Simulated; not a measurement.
# Ga16As15N: results and run times by method

The system is a supercell of composition Ga16As15N with a charge of −1 per cell. A run at the HSE06 level (32 atoms, 1×1×1 shifted k mesh) took 58 s, on one NVIDIA H100 GPU and 2 threads of an AMD EPYC 7R13 (Zen 3), building on an earlier run. Every run below took under a minute.

Cell: 32 atoms, edges of 9.812 Å, angles of 109.5°, 22.72 Å³ per atom. Single points with forces, computed with an electronic-structure code. Settings: a 1×1×1 shifted k mesh; spin-polarised; total moment held. Hardware for each run: one NVIDIA H100 GPU and 2 threads of an AMD EPYC 7R13 (Zen 3).
- PBE (plane waves to 550 eV with PAW (an earlier set)): 3.8 s; gap 0.10 eV, largest force 0.002 eV/Å, net moment 1.00 μB
- r²SCAN (plane waves to 500 eV with PAW (an earlier set)): 3.3 s; gap 0.17 eV, largest force 0.058 eV/Å, net moment 1.00 μB
- HSE06 (plane waves to 420 eV with PAW (an earlier set); started from an earlier run; also populations, field gradients and analysis of states): 58 s; gap 0.48 eV, largest force 0.074 eV/Å, net moment 1.00 μB

No ratio to PBE is drawn for r²SCAN or HSE06, since the runs differ in settings. At one k point in this cell, the results of HSE06 may be off.

Times are wall-clock times, each measured once on a host shared with other jobs, which makes it rough. Other jobs may have used the GPU too. The times of the program are those of a development build of December 2026. With spin, its times can include a search for a lower state. Gaps lie between the cell's highest filled and lowest empty level on the k mesh. The 1×1×1 mesh is coarse, and a denser one would cost more. The results hold for the settings shown, and need not be converged.
